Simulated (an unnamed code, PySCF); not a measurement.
# What r²SCAN and CCSD(T) cost for C6H6O3

C6H6O3 (SMILES CC1OC(=O)C=CC1=O) has 15 atoms, and is taken here as neutral and with spin multiplicity 1. A run at the CCSD(T)/def2-SVP level (156 basis functions) needed 68 s in the unnamed code, on 4 threads of an Arm Neoverse V1.

Neighbour distances: C–O 1.21 to 1.44 Å, C–C 1.35 to 1.54 Å, C–H 1.10 to 1.12 Å. Single points, computed with the unnamed code. Each one ran with 4 threads of an Arm Neoverse V1.
- MP2 (def2-TZVPP, 363 functions; 9 frozen orbitals): 14 s; energy −457.09020 hartree, correlation energy −1.63552 hartree
- CCSD(T) (def2-SVP, 156 functions; 9 frozen orbitals): 68 s; energy −456.34713 hartree, correlation energy −1.42170 hartree

No cost ratio is given, since the runs differ in settings.

Another geometry was used too. Neighbour distances: C–O 1.20 to 1.42 Å, C–C 1.33 to 1.54 Å, C–H 1.08 to 1.10 Å. NMR calculation with field gradients, run with PySCF 2.14.0 (with in-house routines). Settings: pcSseg-1 (183 functions); density fitting; PBE0. Result: mean C shielding 59.6 ppm, mean H shielding 27.80 ppm, HOMO–LUMO gap 5.01 eV.

Neighbour distances: C–O 1.20 to 1.42 Å, C–C 1.33 to 1.54 Å, C–H 1.08 to 1.10 Å. Single point, computed with the unnamed code. Settings: def2-SVP (156 functions); no search from other starts. r²SCAN-D4 took 2.2 s on 4 threads of an Arm Neoverse V1. Result: energy −457.32385 hartree.

The CCSD(T)/def2-SVP run was launched with `dft run input.yaml --threads 4 --pin off --max-ram 7830MiB --events-out events.jsonl --progress --plain --runs-dir runs`.

Times are wall-clock times, each measured once on a host shared with other jobs, which makes it rough. The unnamed code was a development build of December 2026, and later builds may differ in speed. Unless noted, its times include a search for a lower state from other starts. The results hold for the settings shown, and need not be converged.
